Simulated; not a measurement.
In12Se13 at 3 levels of theory: results, times and hardware

The system is a supercell of composition In12Se13 with a charge of +1 per cell. A run at the HSE06 level (25 atoms, 1×1×1 shifted k mesh) finished in 53 s, on one NVIDIA H100 GPU and 2 threads of an AMD EPYC 7R13 (Zen 3), building on an earlier run. Every run below took under a minute.

Cell: 25 atoms, edges of 7.947, 11.921 and 8.447 Å, angles of 76.4°, 76.4° and 60°, 26.68 Å³ per atom. Single points with forces, computed with an electronic-structure code. Settings: a 1×1×1 shifted k mesh; spin-polarised; total moment held. Each run used one NVIDIA H100 GPU and 2 threads of an AMD EPYC 7R13 (Zen 3).

Method  Basis                         Gap (eV)  Largest force (eV/Å)  Net moment (μB)  Wall time  Notes
PBEsol  PAW (an earlier set), 550 eV  0.37      0.013                 1.00             8.0 s
r²SCAN  PAW (an earlier set), 500 eV  0.70      0.349                 1.00             14 s
HSE06   PAW (an earlier set), 420 eV  –         0.425                 –                53 s       started from an earlier run; also populations, field gradients and analysis of states

No ratio to PBEsol is drawn for r²SCAN or HSE06, since the runs differ in settings. At one k point in this cell, the results of HSE06 may be off.

Each time is the wall time of a single run on a shared host, where other jobs can slow it. Other jobs may have used the GPU too. The program was a development build of December 2026, and later builds may differ in speed. With spin, its times can include a search for a lower state. Gaps lie between the cell's highest filled and lowest empty level on the k mesh. The 1×1×1 mesh is coarse, and a denser one would cost more. The results hold for the settings shown, and need not be converged.
